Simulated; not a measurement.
# WSi11O24 at 2 levels of theory: results, times and hardware

The system is a supercell of composition WSi11O24 with a charge of +2 per cell. A run at the HSE06 level (36 atoms, 1×1×1 shifted k mesh) needed 14 s, on one NVIDIA H100 GPU and 4 threads of an AMD EPYC 7R13 (Zen 3).

Cell: 36 atoms, edges of 9.902, 9.902 and 5.443 Å, angles of 90°, 90° and 120°, 12.84 Å³ per atom. Single points with forces, populations and analysis of states, computed with an electronic-structure code. Settings: a 1×1×1 shifted k mesh; no spin polarisation; symmetry off.
- r²SCAN (plane waves to 500 eV with PAW): 14 s on 4 threads of an AMD EPYC 7R13 (Zen 3); gap 3.27 eV, largest force 0.231 eV/Å
- HSE06 (plane waves to 420 eV with PAW): 14 s on one NVIDIA H100 GPU and 4 threads of an AMD EPYC 7R13 (Zen 3); gap 4.46 eV, largest force 0.454 eV/Å

No cost ratio is given, since the runs differ in hardware and settings.

The HSE06 run was launched with `dft run in.yaml --threads 4 --pin off --max-ram 42750MiB --runs-dir r --events-out ev --progress --plain --backend cuda --devices 0, --max-vram 37GiB`.

Each time is the wall time of a single run on a shared host, where other jobs can slow it. Other jobs may have used the GPU too. The times of the program are those of a development build of December 2026. Gaps lie between the cell's highest filled and lowest empty level on the k mesh. The 1×1×1 mesh is coarse, and a denser one would cost more. The results hold for the settings shown, and need not be converged.
